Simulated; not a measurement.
# C2H8B2Cl2 at 2 levels of theory: results, times and hardware

C2H8B2Cl2 has 14 atoms, and is taken here with a charge of +1 and with spin multiplicity 2. A run at the PBE0/def2-SVPD level (198 basis functions) finished in 21 s, on 2 threads of an Arm Neoverse V1.

Neighbour distances: B–Cl 1.99 Å, B–C 1.57 Å, C–H 1.10 Å, B–H 1.20 Å. Single point, computed with an electronic-structure code. Settings: def2-SVPD (198 functions); unrestricted. PBE0 took 21 s on 2 threads of an Arm Neoverse V1. Result: energy −1049.98460 hartree.

Another geometry was used too. Neighbour distances: B–Cl 1.98 Å, B–C 1.56 Å, C–H 1.09 Å, B–H 1.19 Å. Single point with forces, computed with an electronic-structure code. Settings: cc-pVDZ (132 functions); unrestricted. BLYP-D4 took 5.0 s on 4 threads of an Arm Neoverse V2. Result: energy −1050.76562 hartree.

The PBE0/def2-SVPD run was launched with `dft run input.yaml --threads 2 --pin off --max-ram 6090MiB --events-out events.jsonl --progress --plain --runs-dir runs`.

Each time is the wall time of a single run on a shared host, where other jobs can slow it. The program was a development build of December 2026, and later builds may differ in speed. Unless noted, its times include a search for a lower state from other starts. Results belong to these settings; their convergence is not shown here.
